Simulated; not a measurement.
The cost of calculations on C3H7NOS

C3H7NOS (SMILES O=S1CCCN1) has 13 atoms, and is taken here as neutral and with spin multiplicity 1. A run at the CCSD(T)/def2-SVP level (123 basis functions) took 23 s, on 2 threads of an Intel Xeon at 2.7 GHz. Every run below took under a minute.

Neighbour distances include: S–O 1.51 Å, N–S 1.75 Å, C–S 1.87 Å, C–N 1.46 Å. Single points, computed with an electronic-structure code. Each run used 2 threads of an Intel Xeon at 2.7 GHz.

Method   Basis                       Energy (hartree)  Correlation energy (hartree)  Wall time  Notes
MP2      def2-TZVPP (295 functions)  −645.72309        −1.14661                      14 s       10 frozen orbitals
CCSD(T)  def2-SVP (123 functions)    −645.11872        −0.99872                      23 s       10 frozen orbitals

No ratio is drawn from the two times, since the runs differ in settings.

Another geometry was used too. Neighbour distances include: S–O 1.45 Å, N–S 1.73 Å, C–S 1.89 Å, C–N 1.44 Å. Single point, computed with an electronic-structure code. Settings: def2-SVP (123 functions); no search from other starts. r²SCAN-D4 took 2.4 s on 2 threads of an Intel Xeon at 2.7 GHz. Result: energy −646.16090 hartree.

The CCSD(T)/def2-SVP run was launched with:
    dft run input.yaml --threads 2 --pin off --max-ram 4350MiB --events-out events.jsonl --progress --plain --runs-dir runs

Each time is the wall time of a single run on a shared host, where other jobs can slow it. The times of the program are those of a development build of December 2026. Unless noted, its times include a search for a lower state from other starts. The results hold for the settings shown, and need not be converged.
